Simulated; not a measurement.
# What HF and r²SCAN cost for GeSiH3Br

GeSiH3Br has 6 atoms, and is taken here as neutral and with spin multiplicity 1. A run at the r²SCAN-D4/def2-SVP level (97 basis functions) finished in 1.6 s, on 2 threads of an Intel Xeon Platinum 8259CL (Cascade Lake).

Neighbour distances: Ge–Br 2.38 Å, Ge–H 1.68 Å, Si–H 1.49 to 1.59 Å. No bond of normal length joins GeHBr and SiH2, which come within 2.16 Å. Single points, run with an electronic-structure code. Each run used 2 threads of an Intel Xeon Platinum 8259CL (Cascade Lake).

| Method | Basis | Energy (hartree) | HOMO–LUMO gap (eV) | Wall time | Notes |
| --- | --- | --- | --- | --- | --- |
| r²SCAN-D4 | def2-SVP (97 functions) | −4941.69952 | 2.42 | 1.6 s | no search from other starts |
| HF | STO-3G (48 functions) | −4883.66923 | – | 0.42 s |  |

No ratio is drawn from the two times, since the runs differ in settings.

The r²SCAN-D4/def2-SVP run was launched with `dft run input.yaml --threads 2 --pin off --max-ram 4350MiB --events-out events.jsonl --progress --plain --runs-dir runs`.

Each time is the wall time of a single run on a host shared with other jobs, which makes it rough. The program was a development build of December 2026, and later builds may differ in speed. Unless noted, its times include a search for a lower state from other starts. The results hold for the settings shown, and need not be converged.
